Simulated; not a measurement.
# What PBE and CCSD(T) cost for CCl2I

CCl2I (SMILES Cl[C+](Cl)I) has 4 atoms, and is taken here with a charge of +1 and with spin multiplicity 1. A run at the CCSD(T)/def2-TZVPP level (165 basis functions) needed 23 s, on 2 threads of an AMD EPYC 7R13 (Zen 3).

Neighbour distances: C–I 2.01 Å, C–Cl 1.65 Å. Single points, computed with an electronic-structure code. Settings: def2-TZVPP (165 functions); core potential. Hardware for each run: 2 threads of an AMD EPYC 7R13 (Zen 3).

| Method | Energy (hartree) | Correlation energy (hartree) | HOMO–LUMO gap (eV) | Wall time | Notes |
| --- | --- | --- | --- | --- | --- |
| PBE-D4 | −1255.49349 | – | – | 1.2 s |  |
| r²SCAN-D4 | −1255.94471 | – | – | 3.0 s |  |
| B3LYP-D4 | −1256.03501 | – | – | 2.7 s |  |
| PBE0-D4 | −1255.57738 | – | 4.08 | 2.7 s |  |
| ωB97M-V | −1255.83064 | – | – | 7.5 s |  |
| CCSD(T) | −1254.27438 | −1.06006 | – | 23 s | 15 frozen orbitals |

With matching settings and hardware, r²SCAN-D4 took about 2.4 times as long as PBE-D4, ωB97M-V about 6.0 times and CCSD(T) about 18 times.

The CCSD(T) run was launched with `dft run in.yaml --threads 2 --pin off --events-out ev --progress --plain --max-ram 4352MiB`.

Each time is the wall time of a single run on a host shared with other jobs, which makes it rough. The program was a development build of December 2026, and later builds may differ in speed. Unless noted, its times include a search for a lower state from other starts. Results belong to these settings; their convergence is not shown here.
